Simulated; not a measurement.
# What PBE and HSE06 cost for Ga32HO48

The system is a supercell of composition Ga32HO48 with a charge of −1 per cell. A run at the HSE06 level (81 atoms, 1×1×1 k mesh) finished in 2.1 min, on 8 threads of an Arm Neoverse V1, building on an earlier run.

Cell: 81 atoms, edges of 10.798 Å, angles of 55.9°, 9.94 Å³ per atom. Single points with forces, computed with an electronic-structure code. Settings: no spin polarisation. Hardware for each run: 8 threads of an Arm Neoverse V1.

| Method | Basis | k mesh | Gap (eV) | Largest force (eV/Å) | Wall time | Notes |
| --- | --- | --- | --- | --- | --- | --- |
| PBE | PAW (an earlier set), 420 eV | 2×2×2 shifted | 0.55 | 0.074 | 68 s | started from an earlier run; also populations and analysis of states |
| r²SCAN | PAW (an earlier set), 500 eV | 1×1×1 | 3.07 | 0.411 | 16 s |  |
| HSE06 | PAW (an earlier set), 420 eV | 1×1×1 | 3.35 | 0.558 | 2.1 min | started from an earlier run; also populations and analysis of states |

No ratio to PBE is drawn for r²SCAN or HSE06, since the runs differ in settings. At one k point in this cell, the results of HSE06 may be off.

The HSE06 run was launched with `dft run input.yaml --threads 8 --pin off --max-ram 19783MiB --backend cpu --events-out ev --progress --plain --runs-dir out`.

Times are wall-clock times, each measured once on a host shared with other jobs, which makes it rough. The program was a development build of December 2026, and later builds may differ in speed. Gaps lie between the cell's highest filled and lowest empty level on the k mesh. The 1×1×1 mesh is coarse, and a denser one would cost more. The results hold for the settings shown, and need not be converged.
